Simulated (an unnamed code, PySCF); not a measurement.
# What r²SCAN and CCSD(T) cost for C5H7ClO2

C5H7ClO2 (SMILES COC(=O)C=CCCl) has 15 atoms, and is taken here as neutral and with spin multiplicity 1. A run at the CCSD(T)/def2-SVP level (151 basis functions) needed 48 s in the unnamed code, on 4 threads of an Arm Neoverse V1.

Neighbour distances: C–Cl 1.79 Å, C–O 1.21 to 1.43 Å, C–C 1.34 to 1.49 Å, C–H 1.09 to 1.10 Å. Single points, run with the unnamed code. Each run used 4 threads of an Arm Neoverse V1.
- MP2 (def2-TZVPP, 357 functions; 12 frozen orbitals): 13 s; energy −804.24611 hartree, correlation energy −1.46401 hartree
- CCSD(T) (def2-SVP, 151 functions; 12 frozen orbitals): 48 s; energy −803.49288 hartree, correlation energy −1.26620 hartree

No ratio is drawn from the two times, since the runs differ in settings.

Another geometry was used too. Neighbour distances: C–Cl 1.80 Å, C–O 1.21 to 1.42 Å, C–C 1.33 to 1.48 Å, C–H 1.08 to 1.09 Å. NMR calculation with field gradients, run with PySCF 2.14.0 (with in-house routines). Settings: aug-cc-pVDZ (251 functions); density fitting; WP04. Result: mean C shielding 81.1 ppm, mean H shielding 27.34 ppm, HOMO–LUMO gap 5.35 eV.

Another geometry was used too. Neighbour distances: C–Cl 1.78 Å, C–O 1.21 to 1.42 Å, C–C 1.33 to 1.48 Å, C–H 1.08 to 1.09 Å. Single point, run with the unnamed code. Settings: def2-SVP (151 functions); no search from other starts. r²SCAN-D4 took 2.3 s on 4 threads of an Arm Neoverse V1. Result: energy −804.76306 hartree.

The CCSD(T)/def2-SVP run was launched with `dft run input.yaml --threads 4 --pin off --max-ram 7830MiB --events-out events.jsonl --progress --plain --runs-dir runs`.

Each time is the wall time of a single run on a host shared with other jobs, which makes it rough. The unnamed code was a development build of December 2026, and later builds may differ in speed. Unless noted, its times include a search for a lower state from other starts. Results belong to these settings; their convergence is not shown here.
